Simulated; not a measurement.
# C4H7NSi2 at 3 levels of theory: results, times and hardware

C4H7NSi2 (SMILES C#C[SiH2]N[SiH2]C#C) has 14 atoms, and is taken here as neutral and with spin multiplicity 1. A run at the CCSD(T)/def2-SVP level (141 basis functions) finished in 29 s, on 2 threads of an Intel Xeon at 2.7 GHz. Every run below took under a minute.

Neighbour distances include: Si–N 1.75 Å, Si–C 1.84 to 1.85 Å, C–C 1.23 Å, Si–H 1.50 Å. Single points, run with an electronic-structure code. Hardware for each run: 2 threads of an Intel Xeon at 2.7 GHz.

| Method | Basis | Energy (hartree) | Correlation energy (hartree) | Wall time | Notes |
| --- | --- | --- | --- | --- | --- |
| MP2 | def2-TZVPP (337 functions) | −788.96793 | −1.05127 | 19 s | 15 frozen orbitals |
| CCSD(T) | def2-SVP (141 functions) | −788.41808 | −0.95323 | 29 s | 15 frozen orbitals |

No cost ratio is given, since the runs differ in settings.

Another geometry was used too. Neighbour distances include: Si–N 1.73 Å, Si–C 1.85 Å, C–C 1.20 Å, Si–H 1.47 Å. Single point, computed with an electronic-structure code. Settings: def2-SVP (141 functions); no search from other starts. r²SCAN-D4 took 3.3 s on 2 threads of an Intel Xeon at 2.7 GHz. Result: energy −789.76748 hartree, HOMO–LUMO gap 5.27 eV.

The CCSD(T)/def2-SVP run was launched with `dft run input.yaml --threads 2 --pin off --max-ram 5220MiB --events-out events.jsonl --progress --plain --runs-dir runs`.

Each time is the wall time of a single run on a shared host, where other jobs can slow it. The times of the program are those of a development build of December 2026. Unless noted, its times include a search for a lower state from other starts. The results hold for the settings shown, and need not be converged.
